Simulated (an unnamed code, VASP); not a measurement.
# What PBE and HSE06 cost for Li3SF

The system is a crystal of composition Li3SF. A run at the HSE06 level (5 atoms, 4×4×4 k mesh) finished in 16 min in VASP, with 1 MPI rank on an Intel Xeon.

Cell: 5 atoms, space group Pm-3m, edges of 4.481 Å, angles of 90°, 18.00 Å³ per atom. Single points, computed with VASP 6.6.1. Settings: no spin polarisation.

| Method | Basis | k mesh | Gap (eV) | Pressure (GPa) | Wall time | Hardware | Notes |
| --- | --- | --- | --- | --- | --- | --- | --- |
| PBE | PAW (F, Li_sv, S), 520 eV | 6×6×6 | 4.00 | – | 26 s | 1 MPI rank, AMD EPYC 9R45 (Zen 5) | also fields on a grid |
| r²SCAN | PAW (F, Li_sv, S), 830 eV | 4×4×4 | 4.60 | 0.0 | 2.9 min | 1 MPI rank, Intel Xeon |  |
| HSE06 | PAW (F, Li_sv, S), 650 eV | 4×4×4 | 5.46 | −0.3 | 16 min | 1 MPI rank, Intel Xeon |  |
| PBE0 | PAW (F, Li_sv, S), 650 eV | 4×4×4 | 6.19 | −0.3 | 16 min | 1 MPI rank, Intel Xeon Platinum 8375C (Ice Lake) |  |

No ratio to PBE is drawn for r²SCAN, HSE06 or PBE0, since the runs differ in hardware and settings. The times of r²SCAN, HSE06 and PBE0 include a first step with PBE, which took 26 s, 29 s and 22 s.

The cell is the same as above. Single points with forces and stress, run with the unnamed code. Settings: no spin polarisation.

| Method | Basis | k mesh | Gap (eV) | Pressure (GPa) | Hardware | Notes |
| --- | --- | --- | --- | --- | --- | --- |
| PBE | PAW, 420 eV | 6×6×6 | 4.00 | 0.3 | 2 threads, Intel Xeon at 2.6 GHz (Ice Lake) | also bands on a path |
| r²SCAN | PAW, 500 eV | 6×6×6 | 4.58 | 0.0 | 2 threads, Intel Xeon at 2.6 GHz (Ice Lake) |  |
| HSE06 | PAW, 420 eV | 4×4×4 | 5.46 | −0.1 | 4 threads, Arm Neoverse V1 | also fields on a grid |

No ratio to PBE is drawn for r²SCAN or HSE06, since the runs differ in hardware or settings.

Each step of the HSE06 (VASP) run was launched with `mpirun -np 1 vasp_std > vasp.out`.

Times are wall-clock times, each measured once on a shared host, where other jobs can slow it. Gaps are read on the k mesh, which can miss the band edges. Results belong to these settings; their convergence is not shown here.
